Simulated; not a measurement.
C3H2F4O: results and run times by method

C3H2F4O (SMILES FCC1(F)OC1(F)F) has 10 atoms, and is taken here as neutral and with spin multiplicity 1. A run at the r²SCAN-D4/def2-SVP level (122 basis functions) needed 2.1 s, on 2 threads of an Arm Neoverse V2.

Neighbour distances: C–F 1.32 to 1.36 Å, C–O 1.36 to 1.41 Å, C–C 1.47 to 1.51 Å, C–H 1.09 Å. Single points, computed with an electronic-structure code. Hardware for each run: 2 threads of an Arm Neoverse V2.

Method     Basis                     Energy (hartree)  Wall time  Notes
r²SCAN-D4  def2-SVP (122 functions)  −589.34716        2.1 s      no search from other starts
HF         STO-3G (42 functions)     −579.32838        0.20 s

No cost ratio is given, since the runs differ in settings.

The r²SCAN-D4/def2-SVP run was launched with:
    dft run input.yaml --threads 2 --pin off --max-ram 4350MiB --events-out events.jsonl --progress --plain --runs-dir runs

Times are wall-clock times, each measured once on a host shared with other jobs, which makes it rough. The times of the program are those of a development build of December 2026. Unless noted, its times include a search for a lower state from other starts. Results belong to these settings; their convergence is not shown here.
